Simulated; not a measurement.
# Li31GaF31: results and run times by method

The system is a supercell of composition Li31GaF31. A run at the r²SCAN level (63 atoms, 1×1×1 shifted k mesh) finished in 49 s, on 8 threads of an Arm Neoverse V1. Every run below took under a minute.

Starting cell: 63 atoms, edges of 8.015 Å, angles of 90°, 8.17 Å³ per atom. Relaxation of the atoms, run with an electronic-structure code. Further output: populations and fields on a grid. Settings: plane waves to 420 eV with PAW; a 1×1×1 shifted k mesh; spin-polarised; symmetry off. PBEsol took 41 s on 8 threads of an Intel Xeon Platinum 8488C (Sapphire Rapids). Result: gap 0.99 eV, net moment 1.00 μB.

Cell: 63 atoms, edges of 8.015 Å, angles of 90°, 8.17 Å³ per atom. Its atoms' positions may differ from those above. Single point with forces, populations and analysis of states, computed with an electronic-structure code. Settings: plane waves to 500 eV with PAW; a 1×1×1 shifted k mesh; spin-polarised; symmetry off. r²SCAN took 49 s on 8 threads of an Arm Neoverse V1. Result: gap 2.02 eV, largest force 0.091 eV/Å, net moment 1.00 μB.

The r²SCAN run was launched with `dft run in.yaml --threads 8 --pin off --max-ram 13300MiB --runs-dir r --events-out ev --progress --plain`.

Times are wall-clock times, each measured once on a shared host, where other jobs can slow it. The times of the program are those of a development build of December 2026. With spin, its times can include a search for a lower state. Gaps lie between the cell's highest filled and lowest empty level on the k mesh. The 1×1×1 mesh is coarse, and a denser one would cost more. The results hold for the settings shown, and need not be converged.
